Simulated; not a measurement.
# Timings for SnSiS2: HF and r²SCAN

SnSiS2 (SMILES [Si]1#[Sn][S]S1) has 4 atoms, and is taken here as neutral and with spin multiplicity 3, which need not be its ground state. A run at the r²SCAN-D4/def2-SVP level (80 basis functions) finished in 3.3 s, on 2 threads of an Arm Neoverse V1. Every run below took under ten seconds.

Neighbour distances: Sn–S 2.50 Å, Sn–Si 2.58 Å, S–S 2.07 Å, Si–S 2.22 Å. Single points, computed with an electronic-structure code. Settings: unrestricted. Each one ran with 2 threads of an Arm Neoverse V1.
- r²SCAN-D4 (def2-SVP, 80 functions; no search from other starts; core potential): 3.3 s; energy −1299.84515 hartree
- HF (STO-3G, 54 functions): 5.7 s; energy −7035.21332 hartree

No cost ratio is given, since the runs differ in settings.

The r²SCAN-D4/def2-SVP run was launched with `dft run input.yaml --threads 2 --pin off --max-ram 4350MiB --events-out events.jsonl --progress --plain --runs-dir runs`.

Each time is the wall time of a single run on a shared host, where other jobs can slow it. The times of the program are those of a development build of December 2026. Unless noted, its times include a search for a lower state from other starts. The results hold for the settings shown, and need not be converged.
